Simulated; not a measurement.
# C5H6OS: results and run times by method

C5H6OS (SMILES OC1=C(S)CC=C1) has 13 atoms, and is taken here as neutral and with spin multiplicity 1. A run at the CCSD(T)/def2-SVP level (132 basis functions) took 48 s, on 2 threads of an Arm Neoverse V1. Every run below took under a minute.

Neighbour distances include: C–S 1.76 Å, C–O 1.34 Å, C–C 1.35 to 1.51 Å, S–H 1.36 Å. Single points, run with an electronic-structure code. Each one ran with 2 threads of an Arm Neoverse V1.

| Method | Basis | Energy (hartree) | Correlation energy (hartree) | HOMO–LUMO gap (eV) | Dipole (D) | Wall time | Notes |
| --- | --- | --- | --- | --- | --- | --- | --- |
| PBE0 | def2-SVPD (198 functions) | −666.78188 | – | 5.36 | 1.44 | 12 s | also forces |
| MP2 | def2-TZVPP (312 functions) | −666.51476 | −1.21059 | – | – | 21 s | 11 frozen orbitals |
| CCSD(T) | def2-SVP (132 functions) | −665.92739 | −1.06509 | – | – | 48 s | 11 frozen orbitals |

No ratio to PBE0/def2-SVPD is drawn for MP2/def2-TZVPP or CCSD(T)/def2-SVP, since the runs differ in settings.

Another geometry was used too. Neighbour distances include: C–S 1.77 Å, C–O 1.35 Å, C–C 1.34 to 1.49 Å, S–H 1.34 Å. Single point, computed with an electronic-structure code. Settings: def2-SVP (132 functions); no search from other starts. r²SCAN-D4 took 4.2 s on 2 threads of an Arm Neoverse V1. Result: energy −667.02041 hartree, HOMO–LUMO gap 3.52 eV.

The CCSD(T)/def2-SVP run was launched with `dft run input.yaml --threads 2 --pin off --max-ram 5220MiB --events-out events.jsonl --progress --plain --runs-dir runs`.

Times are wall-clock times, each measured once on a host shared with other jobs, which makes it rough. The program was a development build of December 2026, and later builds may differ in speed. Unless noted, its times include a search for a lower state from other starts. The results hold for the settings shown, and need not be converged.
